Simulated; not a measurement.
# How long does PBE0 take for C21H15N3?

C21H15N3 has 39 atoms, and is taken here with a charge of +1 and with spin multiplicity 2. A run at the PBE0-D4/def2-TZVP level (834 basis functions) finished in 24 s, on one NVIDIA H100 GPU and 2 threads of an AMD EPYC 7R13 (Zen 3). Every run below took under five minutes.

Neighbour distances: C–N 1.34 Å, C–C 1.39 to 1.48 Å, C–H 1.09 Å. Single points, run with an electronic-structure code. Settings: def2-TZVP (834 functions); unrestricted; no search from other starts; density fitting. Hardware for each run: one NVIDIA H100 GPU and 2 threads of an AMD EPYC 7R13 (Zen 3).

| Method | Energy (hartree) | Wall time | Notes |
| --- | --- | --- | --- |
| PBE-D4 | −972.44538 | 28 s | started from an earlier run |
| PBE0-D4 | −972.49048 | 24 s |  |

No cost ratio is given, since the runs differ in settings.

The starting geometry is the same as above. Geometry optimisation, run with an electronic-structure code. Settings: def2-SVP (411 functions); unrestricted; no search from other starts; density fitting. r²SCAN-D4 took 60 s on one NVIDIA H100 GPU and 2 threads of an AMD EPYC 7R13 (Zen 3). Result: energy −972.02700 hartree.

The PBE0-D4/def2-TZVP run was launched with `dft run in.yaml --threads 2 --pin off --events-out ev --progress --plain --max-ram 32768MiB --backend cuda --devices 0, --max-vram 18GiB`.

Times are wall-clock times, each measured once on a host shared with other jobs, which makes it rough. Other jobs may have used the GPU too. The times of the program are those of a development build of December 2026. The results hold for the settings shown, and need not be converged.
